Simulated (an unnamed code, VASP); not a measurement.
# In10Ga6As16 at 2 levels of theory: results, times and hardware

The system is an interface cell of composition In10Ga6As16. A run at the HSE06 level (32 atoms, 4×3×1 k mesh) finished in 81 s in the unnamed code, on one NVIDIA H100 GPU and 4 threads of an AMD EPYC 7R13 (Zen 3).

Cell: 32 atoms, edges of 4.002, 5.660 and 34.877 Å, angles of 90°. Single point with forces, populations and analysis of states, run with the unnamed code. Settings: plane waves to 420 eV with PAW; a 4×3×1 k mesh; no spin polarisation. HSE06 took 81 s on one NVIDIA H100 GPU and 4 threads of an AMD EPYC 7R13 (Zen 3). Result: gap 0.38 eV, largest force 0.057 eV/Å.

Another structure of this composition: 32 atoms, edges of 4.304, 6.087 and 33.135 Å, angles of 90°. Single point with forces, stress and fields on a grid, run with VASP 6.6.1. Settings: plane waves to 400 eV with PAW (As, Ga_d, In_d); a 6×4×1 k mesh; no spin polarisation; PBEsol. Result: gap 0.07 eV, largest force 0.014 eV/Å.

The HSE06 run was launched with `dft run in.yaml --threads 4 --pin off --max-ram 42750MiB --runs-dir r --events-out ev --progress --plain --backend cuda --devices 0, --max-vram 37GiB`.

Each time is the wall time of a single run on a host shared with other jobs, which makes it rough. Other jobs may have used the GPU too. The times of the unnamed code are those of a development build of December 2026. Gaps lie between the cell's highest filled and lowest empty level on the k mesh. The results hold for the settings shown, and need not be converged.
